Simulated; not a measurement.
# Timings for CCl3GeNO: LDA, RPA@HF and more

CCl3GeNO has 7 atoms, and is taken here with a charge of +1 and with spin multiplicity 2. A run at the RPA@HF/cc-pVDZ level (123 basis functions) took 30 s, on 4 threads of an Arm Neoverse V2. Every run below took under five minutes.

Neighbour distances: Ge–Cl 2.11 to 2.12 Å, Ge–N 1.80 Å, C–O 1.16 Å, C–N 1.21 Å. Single points, run with an electronic-structure code. Hardware for each run: 4 threads of an Arm Neoverse V2.

| Method | Basis | Energy (hartree) | Correlation energy (hartree) | Wall time | Notes |
| --- | --- | --- | --- | --- | --- |
| LDA | aug-cc-pVDZ (186 functions) | −3616.53441 | – | 24 s | restricted open-shell |
| RPA@HF | cc-pVDZ (123 functions) | −3621.78491 | −0.96307 | 30 s | 32 frozen orbitals; unrestricted |

No cost ratio is given, since the runs differ in settings. ⟨S²⟩ of the unrestricted determinant reaches 0.91, against 0.75 for a pure spin state.

Another geometry was used too. Neighbour distances: Ge–Cl 1.94 to 1.95 Å, Ge–N 1.66 Å, C–O 1.07 Å, C–N 1.11 Å. The geometry need not be a minimum. Single point, run with an electronic-structure code. Settings: ANO-RCC-VTZP (235 functions); unrestricted. PBE0-D4 took 2.2 min on 4 threads of an Arm Neoverse V2. Result: energy −3650.74323 hartree.

The RPA@HF/cc-pVDZ run was launched with `dft run in.yaml --threads 4 --pin off --events-out ev --progress --plain --max-ram 11315MiB`.

Each time is the wall time of a single run on a host shared with other jobs, which makes it rough. The program was a development build of December 2026, and later builds may differ in speed. Unless noted, its times include a search for a lower state from other starts. Results belong to these settings; their convergence is not shown here.
